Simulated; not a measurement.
# How long does CCSD(T) take for C3H10N2?

C3H10N2 (SMILES CNC(C)N) has 15 atoms, and is taken here as neutral and with spin multiplicity 1. A run at the CCSD(T)/def2-TZVPP level (295 basis functions) needed 10 min, on 4 threads of a virtual AMD Turin.

Neighbour distances: C–N 1.45 Å, C–C 1.52 Å, N–H 1.01 Å, C–H 1.09 to 1.11 Å. Single points, run with an electronic-structure code. Hardware for each run: 4 threads of a virtual AMD Turin.

| Method | Basis | Energy (hartree) | Correlation energy (hartree) | HOMO–LUMO gap (eV) | Dipole (D) | Wall time | Notes |
| --- | --- | --- | --- | --- | --- | --- | --- |
| LDA | def2-TZVPP (295 functions) | −227.88685 | – | 5.22 | – | 2.3 s |  |
| BLYP-D4 | def2-TZVPP (295 functions) | −229.83166 | – | 5.18 | – | 2.9 s |  |
| B97M-V | def2-TZVPP (295 functions) | −229.90735 | – | 5.91 | – | 8.5 s |  |
| r²SCAN-D4 | def2-TZVPP (295 functions) | −229.78729 | – | 6.28 | 1.39 | 4.4 s | also forces |
| HSE06-D4 | def2-TZVPP (295 functions) | −229.64347 | – | 6.72 | – | 4.2 s |  |
| PBE0-D4 | def2-TZVPP (295 functions) | −229.65760 | – | 7.50 | – | 3.4 s |  |
| r²SCAN0-D4 | def2-TZVPP (295 functions) | −229.76524 | – | 8.18 | – | 5.5 s |  |
| PBE-QIDH | def2-TZVPP (295 functions) | −229.62032 | – | – | – | 7.5 s | 5 frozen orbitals |
| MP2 | def2-QZVPP (585 functions) | −229.43822 | −1.02450 | – | – | 49 s | 5 frozen orbitals |
| RPA@PBE | def2-TZVPP (295 functions) | −229.93284 | −1.57962 | – | – | 8.0 s | 5 frozen orbitals |
| CCSD(T) | def2-TZVPP (295 functions) | −229.44976 | −1.04735 | – | – | 10 min | 5 frozen orbitals |

With matching settings and hardware, PBE-QIDH/def2-TZVPP took about 3.3 times as long as LDA/def2-TZVPP, RPA@PBE/def2-TZVPP about 3.5 times and CCSD(T)/def2-TZVPP about 270 times. No ratio to LDA/def2-TZVPP is drawn for r²SCAN-D4/def2-TZVPP or MP2/def2-QZVPP, since the runs differ in settings.

Times are wall-clock times, each measured once on a host shared with other jobs, which makes it rough. The times of the program are those of a development build of December 2026. Unless noted, its times include a search for a lower state from other starts. Results belong to these settings; their convergence is not shown here.
